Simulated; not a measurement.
TiSi17N24 at 2 levels of theory: results, times and hardware

The system is a supercell of composition TiSi17N24 with a charge of +1 per cell. A run at the r²SCAN level (42 atoms, 1×1×1 shifted k mesh) took 21 s, on 8 threads of an Arm Neoverse V1.

Cell: 42 atoms, edges of 7.663, 7.663 and 8.778 Å, angles of 90°, 90° and 120°, 10.63 Å³ per atom. Single points with forces, computed with an electronic-structure code. Settings: spin-polarised; total moment held. Hardware for each run: 8 threads of an Arm Neoverse V1.

Method  Basis                         k mesh         Gap (eV)  Largest force (eV/Å)  Net moment (μB)  Wall time  Notes
PBE     PAW (an earlier set), 420 eV  2×2×2 shifted  none      0.457                 1.00             24 s       started from an earlier run; also populations, field gradients and analysis of states
r²SCAN  PAW (an earlier set), 500 eV  1×1×1 shifted  0.10      0.169                 1.00             21 s

No cost ratio is given, since the runs differ in settings.

The r²SCAN run was launched with:
    dft run input.yaml --threads 8 --pin off --max-ram 18841MiB --backend cpu --events-out ev --progress --plain --runs-dir out

Each time is the wall time of a single run on a shared host, where other jobs can slow it. The program was a development build of December 2026, and later builds may differ in speed. With spin, its times can include a search for a lower state. Gaps lie between the cell's highest filled and lowest empty level on the k mesh. The 1×1×1 and 2×2×2 meshes are coarse, and a denser one would cost more. Some runs may not have reached the lowest state. The results hold for the settings shown, and need not be converged.
